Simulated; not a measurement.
# How long does r²SCAN take for AgAl3?

The system is a crystal of composition AgAl3. A run at the r²SCAN level (4 atoms, 12×12×4 k mesh) needed 17 s, on 1 thread of an Arm Neoverse V1. Every run below took under a minute.

Cell: 4 atoms, space group P-6m2, edges of 2.904, 2.904 and 9.221 Å, angles of 90°, 90° and 120°, 16.84 Å³ per atom. Single points with forces and stress, computed with an electronic-structure code. Settings: a 12×12×4 k mesh; no spin polarisation. Each one ran with 1 thread of an Arm Neoverse V1.

| Method | Basis | Gap (eV) | Pressure (GPa) | Wall time | Notes |
| --- | --- | --- | --- | --- | --- |
| PBE | PAW, 420 eV | none | 0.0 | 50 s | also bands on a path, DOS, Bader charges, populations and fields on a grid |
| r²SCAN | PAW, 500 eV | none | −3.0 | 17 s |  |

No cost ratio is given, since the runs differ in settings.

The r²SCAN run was launched with `dft run input.yaml --threads 1 --pin off --max-ram 2560MiB --backend cpu --events-out ev --progress --plain --runs-dir out`.

Times are wall-clock times, each measured once on a host shared with other jobs, which makes it rough. The program was a development build of December 2026, and later builds may differ in speed. Results belong to these settings; their convergence is not shown here.
